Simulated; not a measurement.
# How long does CCSD(T) take for Sb4?

Sb4 has 4 atoms, and is taken here with a charge of −1 and with spin multiplicity 4, which need not be its ground state. A run at the CCSD(T)/def2-SVPD level (128 basis functions) needed 90 s, on 4 threads of an Arm Neoverse N1, building on an earlier run.

Neighbour distances: Sb–Sb 2.81 Å. Single points, run with an electronic-structure code. Settings: unrestricted; no search from other starts. Hardware for each run: 4 threads of an Arm Neoverse N1.

| Method | Basis | Energy (hartree) | Correlation energy (hartree) | Wall time | Notes |
| --- | --- | --- | --- | --- | --- |
| PBE-D4 | def2-TZVPD (224 functions) | −961.18949 | – | 10 s | core potential; started from an earlier run |
| r²SCAN-D4 | def2-TZVPD (224 functions) | −961.56775 | – | 22 s | core potential; started from an earlier run |
| HF | STO-3G (108 functions) | −25005.51416 | – | 6.0 s |  |
| B3LYP-D4 | def2-TZVPD (224 functions) | −961.51970 | – | 24 s | core potential; started from an earlier run |
| PBE0-D4 | def2-TZVPD (224 functions) | −961.22570 | – | 22 s | core potential; started from an earlier run |
| PBE-QIDH | def2-TZVPD (224 functions) | −960.41513 | – | 29 s | 16 frozen orbitals; core potential; started from an earlier run |
| MP2 | def2-TZVPD (224 functions) | −958.55461 | −1.35526 | 24 s | 16 frozen orbitals; core potential; started from an earlier run |
| CCSD(T) | def2-SVPD (128 functions) | −957.66720 | −0.49606 | 90 s | 16 frozen orbitals; core potential; started from an earlier run |

No ratio to PBE-D4/def2-TZVPD is drawn for the higher levels, because of different settings or a start from an earlier run. The highest filled level lies above zero in at least one run, where the extra charge is then held only by the finite basis.

The CCSD(T)/def2-SVPD run was launched with `dft run in.yaml --threads 4 --pin off --events-out ev --progress --plain --max-ram 8704MiB`.

Each time is the wall time of a single run on a host shared with other jobs, which makes it rough. The program was a development build of December 2026, and later builds may differ in speed. The results hold for the settings shown, and need not be converged.
